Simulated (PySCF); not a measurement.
# How long does B3LYP take for C7H8F8?

C7H8F8 (SMILES CC(F)(F)CC(F)(F)C(F)C(F)(F)CF) has 23 atoms, and is taken here as neutral and with spin multiplicity 1. An NMR calculation at the B3LYP/6-31G* level (226 basis functions) needed 59 s in PySCF, on 1 thread of an Arm Neoverse V1.

Neighbour distances: C–F 1.36 to 1.37 Å, C–C 1.51 to 1.55 Å, C–H 1.08 to 1.10 Å. NMR calculations, computed with PySCF 2.14.0 (with in-house routines). Settings: 6-31G* (226 functions); density fitting. Hardware for each run: 1 thread of an Arm Neoverse V1.

| Method | Mean C shielding (ppm) | Mean H shielding (ppm) | HOMO–LUMO gap (eV) | Wall time |
| --- | --- | --- | --- | --- |
| BP86 | 104.3 | 29.11 | 7.64 | 90 s |
| B3LYP | 105.9 | 29.28 | 10.10 | 59 s |

With matching settings and hardware, B3LYP took about 0.66 times as long as BP86. A ratio under one can come from fewer iterations or a quieter host.

Times are wall-clock times, each measured once on a host shared with other jobs, which makes it rough. The results hold for the settings shown, and need not be converged.
